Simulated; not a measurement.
# What PBE and MP2 cost for InSiNH5

InSiNH5 has 8 atoms, and is taken here as neutral and with spin multiplicity 2. A run at the MP2/def2-SVP level (83 basis functions) took 1.6 s, on 1 thread of an Intel Xeon Platinum 8488C (Sapphire Rapids).

Neighbour distances include: In–N 2.06 Å, Si–N 1.73 Å, In–H 1.72 Å, Si–H 1.50 to 1.51 Å. Single points, run with an electronic-structure code. Settings: def2-SVP (83 functions); unrestricted; core potential. Hardware for each run: 1 thread of an Intel Xeon Platinum 8488C (Sapphire Rapids).

| Method | Energy (hartree) | Correlation energy (hartree) | Wall time | Notes |
| --- | --- | --- | --- | --- |
| PBE | −536.96787 | – | 2.6 s |  |
| r²SCAN | −537.20655 | – | 4.8 s |  |
| HF | −535.32432 | – | 1.6 s |  |
| B3LYP | −537.28425 | – | 3.9 s |  |
| ωB97M-V | −537.08050 | – | 13 s |  |
| MP2 | −535.67416 | −0.34983 | 1.6 s | 10 frozen orbitals |

No ratio to PBE is drawn for the higher levels, because of searches for a lower state.

The MP2 run was launched with `dft run run.yaml --threads 1 --pin off --max-ram 3480MiB --events-out events.jsonl --progress --plain --runs-dir runs`.

Times are wall-clock times, each measured once on a host shared with other jobs, which makes it rough. The program was a development build of December 2026, and later builds may differ in speed. Unless noted, its times include a search for a lower state from other starts. The results hold for the settings shown, and need not be converged.
